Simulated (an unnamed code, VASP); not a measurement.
# How long does r²SCAN take for LuAsF6?

The system is a crystal of composition LuAsF6. A relaxation of cell and atoms at the r²SCAN+rVV10 level (8 atoms, 6×6×6 k mesh) took 10 s in the unnamed code, on 4 threads of an Intel Xeon 6975P-C (Granite Rapids).

Starting cell: 8 atoms, space group Fm-3m, edges of 5.904 Å, angles of 60°, 18.19 Å³ per atom. Relaxation of cell and atoms, run with the unnamed code. Settings: plane waves to 500 eV with PAW; a 6×6×6 k mesh; no spin polarisation. r²SCAN+rVV10 took 10 s on 4 threads of an Intel Xeon 6975P-C (Granite Rapids). Result: relaxed volume 18.15 Å³/atom, gap 5.03 eV.

The cell is the same as at the start above. Single point with forces, stress and fields on a grid, run with VASP 6.6.1. Settings: plane waves to 600 eV with PAW (As, F, Lu); a 6×6×6 k mesh; no spin polarisation; PBEsol. Result: gap 4.55 eV, pressure 0.1 GPa, largest force 0.082 eV/Å.

The r²SCAN+rVV10 run was launched with `dft run input.yaml --threads 4 --pin off --max-ram 4608MiB --backend cpu --events-out ev --progress --plain --runs-dir out`.

Times are wall-clock times, each measured once on a shared host, where other jobs can slow it. The times of the unnamed code are those of a development build of December 2026. Gaps are read on the k mesh, which can miss the band edges. The results hold for the settings shown, and need not be converged.
